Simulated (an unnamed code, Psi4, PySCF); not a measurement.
# NaI at 19 levels of theory: results, times and hardware

NaI (SMILES [Na][I]) has 2 atoms, and is taken here as neutral and with spin multiplicity 1. A run at the full CI/STO-3G level (36 basis functions) finished in 3.9 s in the unnamed code, on 1 thread of an Intel Xeon 6975P-C (Granite Rapids).

Neighbour distances: Na–I 2.71 Å. Single points, run with the unnamed code.

| Method | Basis | Energy (hartree) | Correlation energy (hartree) | Wall time | Hardware | Notes |
| --- | --- | --- | --- | --- | --- | --- |
| PBE | STO-3G (36 functions) | −7012.40345 | – | 0.87 s | 1 thread, Intel Xeon 6975P-C (Granite Rapids) |  |
| SVWN5 | STO-3G (36 functions) | −7006.17775 | – | 0.59 s | 1 thread, Intel Xeon 6975P-C (Granite Rapids) |  |
| r²SCAN | STO-3G (36 functions) | −7013.32214 | – | 2.1 s | 1 thread, Intel Xeon 6975P-C (Granite Rapids) |  |
| HF | STO-3G (36 functions) | −7010.62470 | – | 0.36 s | 1 thread, Intel Xeon 6975P-C (Granite Rapids) |  |
| B3LYP | STO-3G (36 functions) | −7013.16664 | – | 1.0 s | 1 thread, Intel Xeon 6975P-C (Granite Rapids) |  |
| HSE06 | STO-3G (36 functions) | −7012.81396 | – | 1.3 s | 1 thread, Intel Xeon 6975P-C (Granite Rapids) |  |
| PBE0 | STO-3G (36 functions) | −7012.79292 | – | 0.93 s | 1 thread, Intel Xeon 6975P-C (Granite Rapids) |  |
| B2PLYP | STO-3G (36 functions) | −7012.56147 | – | 1.3 s | 1 thread, Intel Xeon 6975P-C (Granite Rapids) | 19 frozen orbitals |
| MP2 | STO-3G (36 functions) | −7010.66622 | −0.04152 | 0.40 s | 1 thread, Intel Xeon 6975P-C (Granite Rapids) | 19 frozen orbitals |
| RPA@PBE | STO-3G (36 functions) | −7010.69119 | −0.07307 | 1.1 s | 1 thread, Intel Xeon 6975P-C (Granite Rapids) | 19 frozen orbitals |
| CCSD(T) | STO-3G (36 functions) | −7010.66930 | −0.04460 | 0.48 s | 1 thread, Intel Xeon 6975P-C (Granite Rapids) | 19 frozen orbitals |
| CCSD(T) | def2-TZVP (82 functions) | −459.25296 | −0.65378 | 2.6 s | 1 thread, Arm Neoverse V2 | 5 frozen orbitals; core potential |
| CCSDT | STO-3G (36 functions) | −7010.66930 | −0.04460 | 0.75 s | 1 thread, Intel Xeon 6975P-C (Granite Rapids) | 19 frozen orbitals |
| CCSDT(Q) | STO-3G (36 functions) | −7010.66916 | −0.04446 | 1.0 s | 1 thread, Intel Xeon 6975P-C (Granite Rapids) | 19 frozen orbitals |
| CCSDTQ | STO-3G (36 functions) | −7010.66917 | −0.04447 | 37 s | 1 thread, Intel Xeon 6975P-C (Granite Rapids) | 19 frozen orbitals |
| full CI | STO-3G (36 functions) | −7010.66915 | – | 3.9 s | 1 thread, Intel Xeon 6975P-C (Granite Rapids) | 19 frozen orbitals |

At the same numerical settings on the same kind of machine, B2PLYP/STO-3G took about 1.3 times as long as B3LYP/STO-3G, RPA@PBE/STO-3G about 1.1 times and full CI/STO-3G about 3.9 times. No ratio to B3LYP/STO-3G is drawn for the other higher levels, because of different hardware or settings or a very short run. CCSDTQ/STO-3G lies 0.13 millihartree above CCSD(T)/STO-3G.

Neighbour distances at the start: Na–I 2.71 Å. Geometry optimisations, computed with the unnamed code. Settings: def2-TZVPP (82 functions); core potential.

| Method | Energy (hartree) | Correlation energy (hartree) | Dipole (D) | Wall time | Hardware | Notes |
| --- | --- | --- | --- | --- | --- | --- |
| PBE-D4 | −459.94466 | – | 8.54 | 2.5 s | 2 threads, Intel Xeon Platinum 8488C (Sapphire Rapids) |  |
| r²SCAN-D4 | −460.16259 | – | 9.11 | 4.1 s | 2 threads, Intel Xeon Platinum 8488C (Sapphire Rapids) |  |
| B3LYP-D4 | −460.18708 | – | 8.79 | 3.6 s | 2 threads, Intel Xeon Platinum 8488C (Sapphire Rapids) |  |
| B2PLYP | −459.84059 | – | – | 9.4 s | 2 threads, Intel Xeon Platinum 8488C (Sapphire Rapids) | 5 frozen orbitals |
| MP2 | −459.26405 | −0.66484 | – | 17 s | 1 thread, Arm Neoverse N1 | 5 frozen orbitals |
| CCSD(T) | −459.25298 | −0.65373 | – | 30 s | 4 threads, Arm Neoverse V2 | 5 frozen orbitals |

No ratio to PBE-D4 is drawn for the higher levels, because of different hardware or settings or possibly different numbers of steps.

Neighbour distances: Na–I 2.71 Å. Single points, computed with Psi4 1.11. Settings: def2-TZVP (82 functions); core potential. Each one ran with 1 thread of an Intel Xeon at 2.5 GHz (Skylake/Cascade Lake).

| Method | Energy (hartree) | Correlation energy (hartree) | HOMO–LUMO gap (eV) | Dipole (D) | Notes |
| --- | --- | --- | --- | --- | --- |
| PBE | −459.94382 | – | 2.51 | 8.51 | also forces |
| r²SCAN | −460.16217 | – | 3.42 | 9.08 | also forces |
| HF | −458.59918 | – | 7.73 | 9.56 |  |
| B3LYP | −460.18571 | – | 3.57 | 8.77 |  |
| B2PLYP | −459.84058 | – | – | – | 5 frozen orbitals; density fitting for correlation |
| MP2 | −459.26405 | −0.66487 | – | – | 5 frozen orbitals |
| MP3 | −459.23264 | −0.63346 | – | – | 5 frozen orbitals |
| CCSD(T) | −459.25297 | −0.65379 | – | – | 5 frozen orbitals |

MP2 gives 102 % of the correlation energy of CCSD(T).

The geometry is the same as just above. Single points, run with PySCF 2.14.0. Settings: def2-TZVP (82 functions); core potential. Each one ran with 1 thread of an Arm Neoverse V1.

| Method | Energy (hartree) | Correlation energy (hartree) | HOMO–LUMO gap (eV) | Dipole (D) | Notes |
| --- | --- | --- | --- | --- | --- |
| PBE | −459.94383 | – | 2.51 | 8.51 |  |
| r²SCAN | −460.16245 | – | 3.42 | 9.08 |  |
| B3LYP | −460.18571 | – | 3.57 | 8.77 |  |
| B2PLYP | −459.84059 | – | – | – | 5 frozen orbitals |
| CCSD(T) | −459.25297 | −0.65379 | – | – | 5 frozen orbitals |

The full CI/STO-3G run was launched with `dft run in.yaml --threads 1 --pin off --max-ram 3480MiB --events-out events.jsonl --progress --plain --runs-dir runs`.

Times are wall-clock times, each measured once on a shared host, where other jobs can slow it. The times of the unnamed code are those of a development build of December 2026. Unless noted, its times include a search for a lower state from other starts. The results hold for the settings shown, and need not be converged.
